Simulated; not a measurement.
C35H36 at 3 levels of theory: results, times and hardware

C35H36 has 71 atoms, and is taken here with a charge of +1 and with spin multiplicity 2. A run at the PBE0-D4/def2-SVP level (670 basis functions) took 28 s, on one NVIDIA H100 GPU and 2 threads of an AMD EPYC 7R13 (Zen 3). Every run below took under a minute.

Neighbour distances: C–C 1.53 to 1.56 Å, C–H 1.11 Å. Single points, run with an electronic-structure code. Settings: def2-SVP (670 functions); unrestricted; no search from other starts; density fitting. Each run used one NVIDIA H100 GPU and 2 threads of an AMD EPYC 7R13 (Zen 3).

Method   Energy (hartree)  Wall time  Notes
LDA      −1342.05066       12 s       started from an earlier run
PBE-D4   −1352.74968       19 s       started from an earlier run
PBE0-D4  −1352.95801       28 s

No ratio to PBE-D4 is drawn for PBE0-D4, since the runs differ in settings.

The PBE0-D4 run was launched with:
    dft run in.yaml --threads 2 --pin off --events-out ev --progress --plain --max-ram 32768MiB --backend cuda --devices 0, --max-vram 18GiB

Each time is the wall time of a single run on a shared host, where other jobs can slow it. Other jobs may have used the GPU too. The program was a development build of December 2026, and later builds may differ in speed. Results belong to these settings; their convergence is not shown here.
